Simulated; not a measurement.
How long does r²SCAN take for Si8H2O16?

The system is a sheet of composition Si8H2O16. A relaxation of the atoms at the r²SCAN level (26 atoms, 2×4×1 k mesh) needed 3.6 min, on 4 threads of an Intel Xeon 6975P-C (Granite Rapids). Every run below took under five minutes.

Starting cell: 26 atoms, edges of 10.640, 5.320 and 18.000 Å, angles of 90°, 90° and 120°. Relaxations of the atoms, run with an electronic-structure code. Further output: fields on a grid. Settings: a 2×4×1 k mesh; no spin polarisation.

Method  Basis        Gap (eV)  Wall time  Hardware
LDA     PAW, 420 eV  5.56      82 s       4 threads, Intel Xeon Platinum 8259CL (Cascade Lake)
PBE     PAW, 420 eV  5.52      3.2 min    4 threads, Arm Neoverse N1
r²SCAN  PAW, 500 eV  6.30      3.6 min    4 threads, Intel Xeon 6975P-C (Granite Rapids)

No ratio to PBE is drawn for r²SCAN, since the runs differ in hardware and settings.

The r²SCAN run was launched with:
    dft run input.yaml --threads 4 --pin off --max-ram 7168MiB --backend cpu --events-out ev --progress --plain --runs-dir out

Each time is the wall time of a single run on a host shared with other jobs, which makes it rough. The program was a development build of December 2026, and later builds may differ in speed. Gaps are read on the k mesh, which can miss the band edges. The results hold for the settings shown, and need not be converged.
